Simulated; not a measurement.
# C6H9ClO6Si: results and run times by method

C6H9ClO6Si has 23 atoms, and is taken here with a charge of −1 and with spin multiplicity 2. A run at the PBE0-D4/def2-SVP level (249 basis functions) took 14 s, on 4 threads of an Arm Neoverse V2. Every run below took under a minute.

Neighbour distances include: Si–Cl 2.03 Å, Si–O 1.67 Å, C–O 1.20 to 1.37 Å, C–C 1.50 Å. Single points, computed with an electronic-structure code. Settings: def2-SVP (249 functions); unrestricted; no search from other starts. Each one ran with 4 threads of an Arm Neoverse V2.

| Method | Energy (hartree) | Wall time | Notes |
| --- | --- | --- | --- |
| PBE-D4 | −1433.48884 | 7.5 s | started from an earlier run |
| revPBE-D4 | −1434.28050 | 7.5 s | started from an earlier run |
| PBE0-D4 | −1433.55063 | 14 s |  |

No ratio to PBE-D4 is drawn for PBE0-D4, since the runs differ in settings. The highest filled level lies above zero in at least one run, where the extra charge is then held only by the finite basis.

The PBE0-D4 run was launched with `dft run in.yaml --threads 4 --pin off --events-out ev --progress --plain --max-ram 6963MiB`.

Each time is the wall time of a single run on a host shared with other jobs, which makes it rough. The program was a development build of December 2026, and later builds may differ in speed. The results hold for the settings shown, and need not be converged.
